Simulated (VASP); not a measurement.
# RhI3: results and run times by method

The system is a crystal of composition RhI3. A run at the r²SCAN level (4 atoms, 6×6×6 k mesh) took 4.6 min in VASP, with 1 MPI rank on an Intel Xeon. Every run below took under five minutes.

Cell: 4 atoms, space group Pm-3m, edges of 5.453 Å, angles of 90°, 40.53 Å³ per atom. Single points, run with VASP 6.6.1. Settings: a 6×6×6 k mesh; no spin polarisation.
- PBE (plane waves to 500 eV with PAW (I, Rh_pv)): 51 s with 1 MPI rank on an AMD EPYC (Zen 5); no gap, pressure 0.0 GPa
- PBEsol (plane waves to 500 eV with PAW (I, Rh_pv)): 54 s with 1 MPI rank on an AMD EPYC (Zen 5); no gap, pressure −2.1 GPa
- r²SCAN (plane waves to 550 eV with PAW (I, Rh_pv)): 4.6 min with 1 MPI rank on an Intel Xeon; no gap, pressure −0.5 GPa

No ratio to PBE is drawn for r²SCAN, since the runs differ in hardware and settings. The time of r²SCAN includes a first step with PBE, which took 89 s.

Each step of the r²SCAN run was launched with `mpirun -np 1 vasp_std > vasp.out`.

Times are wall-clock times, each measured once on a host shared with other jobs, which makes it rough. Results belong to these settings; their convergence is not shown here.
